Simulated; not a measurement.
# Timings for C5H6GeN2: HF and r²SCAN

C5H6GeN2 (SMILES C#Cn1cc[c]([GeH3])n1) has 14 atoms, and is taken here as neutral and with spin multiplicity 1. A run at the r²SCAN-D4/def2-SVP level (160 basis functions) took 4.2 s, on 2 threads of an Arm Neoverse V2.

Neighbour distances include: Ge–C 1.93 Å, N–N 1.34 Å, C–N 1.32 to 1.36 Å, C–C 1.20 to 1.41 Å. Single points, run with an electronic-structure code. Each one ran with 2 threads of an Arm Neoverse V2.

| Method | Basis | Energy (hartree) | HOMO–LUMO gap (eV) | Wall time | Notes |
| --- | --- | --- | --- | --- | --- |
| r²SCAN-D4 | def2-SVP (160 functions) | −2379.86151 | 4.93 | 4.2 s | no search from other starts |
| HF | STO-3G (59 functions) | −2349.63949 | – | 0.48 s |  |

No cost ratio is given, since the runs differ in settings.

The r²SCAN-D4/def2-SVP run was launched with `dft run input.yaml --threads 2 --pin off --max-ram 5220MiB --events-out events.jsonl --progress --plain --runs-dir runs`.

Times are wall-clock times, each measured once on a host shared with other jobs, which makes it rough. The times of the program are those of a development build of December 2026. Unless noted, its times include a search for a lower state from other starts. Results belong to these settings; their convergence is not shown here.
